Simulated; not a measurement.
What r²SCAN and CCSD(T) cost for C5H6O4

C5H6O4 (SMILES CC(O)=CC(=O)OC=O) has 15 atoms, and is taken here as neutral and with spin multiplicity 1. A run at the CCSD(T)/def2-SVP level (156 basis functions) took 2.9 min, on 2 threads of an Intel Xeon at 2.5 GHz (Skylake/Cascade Lake). Every run below took under five minutes.

Neighbour distances: C–O 1.19 to 1.43 Å, C–C 1.36 to 1.49 Å, O–H 0.97 Å, C–H 1.09 to 1.11 Å. Single points, computed with an electronic-structure code. Hardware for each run: 2 threads of an Intel Xeon at 2.5 GHz (Skylake/Cascade Lake).

Method   Basis                       Energy (hartree)  Correlation energy (hartree)  Wall time  Notes
MP2      def2-TZVPP (363 functions)  −494.19940        −1.72117                      42 s       9 frozen orbitals
CCSD(T)  def2-SVP (156 functions)    −493.36970        −1.47332                      2.9 min    9 frozen orbitals

No cost ratio is given, since the runs differ in settings.

Another geometry was used too. Neighbour distances: C–O 1.19 to 1.41 Å, C–C 1.35 to 1.49 Å, O–H 0.97 Å, C–H 1.08 to 1.11 Å. Single point, run with an electronic-structure code. Settings: def2-SVP (156 functions); no search from other starts. r²SCAN-D4 took 6.3 s on 2 threads of an Intel Xeon at 2.5 GHz (Skylake/Cascade Lake). Result: energy −494.41135 hartree, HOMO–LUMO gap 4.08 eV.

The CCSD(T)/def2-SVP run was launched with:
    dft run input.yaml --threads 2 --pin off --max-ram 5220MiB --events-out events.jsonl --progress --plain --runs-dir runs

Each time is the wall time of a single run on a host shared with other jobs, which makes it rough. The program was a development build of December 2026, and later builds may differ in speed. Unless noted, its times include a search for a lower state from other starts. The results hold for the settings shown, and need not be converged.
